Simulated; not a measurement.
# AlGeSi: results and run times by method

AlGeSi has 3 atoms, and is taken here with a charge of +1 and with spin multiplicity 5, which need not be its ground state. A run at the CCSDT(Q)/cc-pVTZ level (111 basis functions) finished in 21 s, on one NVIDIA H100 GPU and 2 threads of an AMD EPYC 7R13 (Zen 3).

Neighbour distances: Al–Ge 2.49 Å, Al–Si 2.41 Å. Single points, computed with an electronic-structure code. Settings: cc-pVTZ (111 functions); unrestricted.

| Method | Energy (hartree) | Correlation energy (hartree) | Wall time | Hardware | Notes |
| --- | --- | --- | --- | --- | --- |
| PBE | −2607.99771 | – | 2.3 s | 1 × NVIDIA H100 + 2 threads, AMD EPYC 7R13 (Zen 3) |  |
| r²SCAN | −2608.51689 | – | 3.4 s | 1 × NVIDIA H100 + 2 threads, AMD EPYC 7R13 (Zen 3) | also forces |
| HF | −2605.93887 | – | 16 s | 1 thread, AMD EPYC 7R13 (Zen 3) |  |
| B3LYP | −2608.66603 | – | 3.1 s | 1 × NVIDIA H100 + 2 threads, AMD EPYC 7R13 (Zen 3) |  |
| CAM-B3LYP | −2608.69242 | – | 2.1 s | 1 × NVIDIA H100 + 2 threads, AMD EPYC 7R13 (Zen 3) |  |
| ωB97M-V | −2608.42821 | – | 3.3 s | 1 × NVIDIA H100 + 2 threads, AMD EPYC 7R13 (Zen 3) | also forces |
| B2PLYP | −2607.93161 | – | 1.9 s | 1 × NVIDIA H100 + 2 threads, AMD EPYC 7R13 (Zen 3) | 24 frozen orbitals |
| RPA@PBE | −2606.29014 | −0.40847 | 3.2 s | 1 × NVIDIA H100 + 2 threads, AMD EPYC 7R13 (Zen 3) | 24 frozen orbitals |
| CCSDT(Q) | −2606.16857 | −0.22970 | 21 s | 1 × NVIDIA H100 + 2 threads, AMD EPYC 7R13 (Zen 3) | 24 frozen orbitals |

No ratio to PBE is drawn for the higher levels, because of different settings or searches for a lower state. The T1 diagnostic reaches 0.098, so coupled cluster is less dependable here than usual.

The CCSDT(Q) run was launched with `dft run in.yaml --threads 2 --pin off --events-out ev --progress --plain --max-ram 16896MiB --backend cuda --devices 0, --max-vram 18GiB`.

Times are wall-clock times, each measured once on a shared host, where other jobs can slow it. Other jobs may have used the GPU too. The program was a development build of December 2026, and later builds may differ in speed. Unless noted, its times include a search for a lower state from other starts. Results belong to these settings; their convergence is not shown here.
